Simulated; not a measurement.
SnSiNCl at 3 levels of theory: results, times and hardware

SnSiNCl has 4 atoms, and is taken here as neutral and with spin multiplicity 1. A run at the CCSD(T)/def2-TZVPP level (165 basis functions) needed 41 s, on 1 thread of an Intel Xeon 6975P-C (Granite Rapids).

Neighbour distances: Sn–N 1.90 Å, Si–Cl 2.15 Å, Si–N 1.70 Å. Single points, computed with an electronic-structure code. Settings: core potential. Hardware for each run: 1 thread of an Intel Xeon 6975P-C (Granite Rapids).

Method   Basis                       Energy (hartree)  Correlation energy (hartree)  HOMO–LUMO gap (eV)  Dipole (D)  Wall time  Notes
PBE0     def2-TZVPD (182 functions)  −1018.50182       –                             3.24                6.10        7.2 s      also forces
CCSD(T)  def2-TZVPP (165 functions)  −1017.15238       −0.84329                      –                   –           41 s       15 frozen orbitals

No cost ratio is given, since the runs differ in settings.

Another geometry was used too. Neighbour distances: Sn–N 1.85 Å, Si–Cl 2.08 Å, Si–N 1.69 Å. Single point, computed with an electronic-structure code. Settings: def2-SVP (76 functions); no search from other starts; core potential. r²SCAN-D4 took 1.5 s on 1 thread of an Intel Xeon 6975P-C (Granite Rapids). Result: energy −1018.49026 hartree, HOMO–LUMO gap 1.99 eV.

The CCSD(T)/def2-TZVPP run was launched with:
    dft run input.yaml --threads 1 --pin off --max-ram 2610MiB --events-out events.jsonl --progress --plain --runs-dir runs

Times are wall-clock times, each measured once on a shared host, where other jobs can slow it. The times of the program are those of a development build of December 2026. Unless noted, its times include a search for a lower state from other starts. The results hold for the settings shown, and need not be converged.
